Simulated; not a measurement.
# Timings for CH3BrFIn: r²SCAN, CCSD(T) and more

CH3BrFIn (SMILES F[CH2][InH][Br]) has 7 atoms, and is taken here as neutral and with spin multiplicity 1. A run at the CCSD(T)/def2-SVP level (101 basis functions) took 12 s, on 2 threads of an Intel Xeon at 2.7 GHz.

Neighbour distances include: In–Br 2.53 Å, In–C 2.20 Å, C–F 1.38 Å, In–H 1.72 Å. Single points, run with an electronic-structure code. Settings: core potential. Each one ran with 2 threads of an Intel Xeon at 2.7 GHz.

| Method | Basis | Energy (hartree) | Correlation energy (hartree) | Wall time | Notes |
| --- | --- | --- | --- | --- | --- |
| MP2 | def2-TZVPP (202 functions) | −2901.74517 | −0.97686 | 6.0 s | 15 frozen orbitals |
| CCSD(T) | def2-SVP (101 functions) | −2900.95357 | −0.68099 | 12 s | 15 frozen orbitals |

No ratio is drawn from the two times, since the runs differ in settings.

Another geometry was used too. Neighbour distances include: In–Br 2.48 Å, In–C 2.26 Å, C–F 1.39 Å, In–H 1.74 Å. Single point, run with an electronic-structure code. Settings: def2-SVP (101 functions); no search from other starts; core potential. r²SCAN-D4 took 1.6 s on 2 threads of an Intel Xeon at 2.7 GHz. Result: energy −2903.62935 hartree.

The CCSD(T)/def2-SVP run was launched with `dft run input.yaml --threads 2 --pin off --max-ram 4350MiB --events-out events.jsonl --progress --plain --runs-dir runs`.

Times are wall-clock times, each measured once on a shared host, where other jobs can slow it. The times of the program are those of a development build of December 2026. Unless noted, its times include a search for a lower state from other starts. Results belong to these settings; their convergence is not shown here.
